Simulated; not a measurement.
# How long does B2PLYP take for BGeSiH5O?

BGeSiH5O (SMILES [GeH3][SiH]1BO1) has 9 atoms, and is taken here as neutral and with spin multiplicity 3, which need not be its ground state. A run at the B2PLYP/def2-TZVPD level (219 basis functions) needed 16 s, on 4 threads of an AMD EPYC 9R45 (Zen 5). Every run below took under a minute.

Neighbour distances include: Ge–Si 2.37 Å, Si–O 1.77 Å, B–Si 1.91 Å, B–O 1.34 Å. Single point with forces, run with an electronic-structure code. Settings: def2-TZVPD (219 functions); unrestricted. B2PLYP (16 frozen orbitals) took 16 s on 4 threads of an AMD EPYC 9R45 (Zen 5). Result: energy −2468.93330 hartree.

Another geometry was used too. Neighbour distances include: Ge–Si 2.66 Å, Si–O 1.98 Å, B–Si 2.14 Å, B–O 1.50 Å. The geometry need not be a minimum. Single point with forces, computed with an electronic-structure code. Settings: 6-31G* (88 functions); unrestricted. wPBEh took 1.9 s on 4 threads of an AMD EPYC 9R45 (Zen 5). Result: energy −2468.61286 hartree, dipole 1.58 D.

The B2PLYP/def2-TZVPD run was launched with `dft run in.yaml --threads 4 --pin off --events-out ev --progress --plain --max-ram 10444MiB`.

Times are wall-clock times, each measured once on a host shared with other jobs, which makes it rough. The program was a development build of December 2026, and later builds may differ in speed. Unless noted, its times include a search for a lower state from other starts. The results hold for the settings shown, and need not be converged.
